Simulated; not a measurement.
# How long does PBE0 take for In2SiNH2?

In2SiNH2 (SMILES [N]1=[Si]2[InH2-][In]12) has 6 atoms, and is taken here with a charge of −1 and with spin multiplicity 3, which need not be its ground state. A run at the PBE0/def2-TZVPD level (210 basis functions) finished in 28 s, on 2 threads of an Intel Xeon Platinum 8259CL (Cascade Lake). Every run below took under a minute.

Neighbour distances include: In–In 3.15 Å, In–Si 2.93 to 2.99 Å, In–N 2.22 Å, Si–N 1.64 Å. Single point, run with an electronic-structure code. Settings: def2-TZVPD (210 functions); unrestricted; core potential. PBE0 took 28 s on 2 threads of an Intel Xeon Platinum 8259CL (Cascade Lake). Result: energy −725.55679 hartree.

Another geometry was used too. Neighbour distances include: In–In 3.03 Å, In–Si 2.80 to 2.89 Å, In–N 2.20 Å, Si–N 1.65 Å. Single point, computed with an electronic-structure code. Settings: def2-SVPD (124 functions); unrestricted; no search from other starts; core potential. r²SCAN-D4 took 5.7 s on 2 threads of an Intel Xeon Platinum 8259CL (Cascade Lake). Result: energy −725.65908 hartree.

The highest filled level lies above zero in at least one run, where the extra charge is then held only by the finite basis.

The PBE0/def2-TZVPD run was launched with `dft run input.yaml --threads 2 --pin off --max-ram 4350MiB --events-out events.jsonl --progress --plain --runs-dir runs`.

Each time is the wall time of a single run on a host shared with other jobs, which makes it rough. The times of the program are those of a development build of December 2026. Unless noted, its times include a search for a lower state from other starts. The results hold for the settings shown, and need not be converged.
